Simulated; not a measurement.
# How long does PBE0 take for Pd3H3?

Pd3H3 has 6 atoms, and is taken here as neutral and with spin multiplicity 2. A run at the PBE0-D4/def2-TZVP level (138 basis functions) needed 11 s, on 4 threads of an Arm Neoverse V2, building on an earlier run. Every run below took under a minute.

Neighbour distances: Pd–Pd 2.73 Å, Pd–H 1.66 Å. Single points, computed with an electronic-structure code. Settings: def2-TZVP (138 functions); unrestricted; no search from other starts; core potential; started from an earlier run. Hardware for each run: 4 threads of an Arm Neoverse V2.

| Method | Energy (hartree) | Wall time |
| --- | --- | --- |
| PBE-D4 | −385.60959 | 23 s |
| r²SCAN-D4 | −385.66780 | 42 s |
| PBE0-D4 | −385.48394 | 11 s |

No ratio to PBE-D4 is drawn for r²SCAN-D4 or PBE0-D4, because of a start from an earlier run.

The PBE0-D4 run was launched with `dft run in.yaml --threads 4 --pin off --events-out ev --progress --plain --max-ram 3916MiB`.

Each time is the wall time of a single run on a shared host, where other jobs can slow it. The times of the program are those of a development build of December 2026. The results hold for the settings shown, and need not be converged.
